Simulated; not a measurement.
# What HF and r²SCAN cost for C5H4N2OSe

C5H4N2OSe (SMILES C1=Nc2n[se]cc2OC1) has 13 atoms, and is taken here as neutral and with spin multiplicity 1. A run at the r²SCAN-D4/def2-SVP level (164 basis functions) took 2.2 s, on 4 threads of an Arm Neoverse V2. Every run below took under ten seconds.

Neighbour distances include: N–Se 1.76 Å, C–Se 1.86 Å, C–O 1.36 to 1.43 Å, C–N 1.27 to 1.38 Å. Single points, run with an electronic-structure code. Each one ran with 4 threads of an Arm Neoverse V2.

| Method | Basis | Energy (hartree) | Wall time | Notes |
| --- | --- | --- | --- | --- |
| r²SCAN-D4 | def2-SVP (164 functions) | −2778.38080 | 2.2 s | no search from other starts |
| HF | STO-3G (62 functions) | −2744.17370 | 0.30 s |  |

No cost ratio is given, since the runs differ in settings.

The r²SCAN-D4/def2-SVP run was launched with `dft run input.yaml --threads 4 --pin off --max-ram 7830MiB --events-out events.jsonl --progress --plain --runs-dir runs`.

Each time is the wall time of a single run on a shared host, where other jobs can slow it. The times of the program are those of a development build of December 2026. Unless noted, its times include a search for a lower state from other starts. Results belong to these settings; their convergence is not shown here.
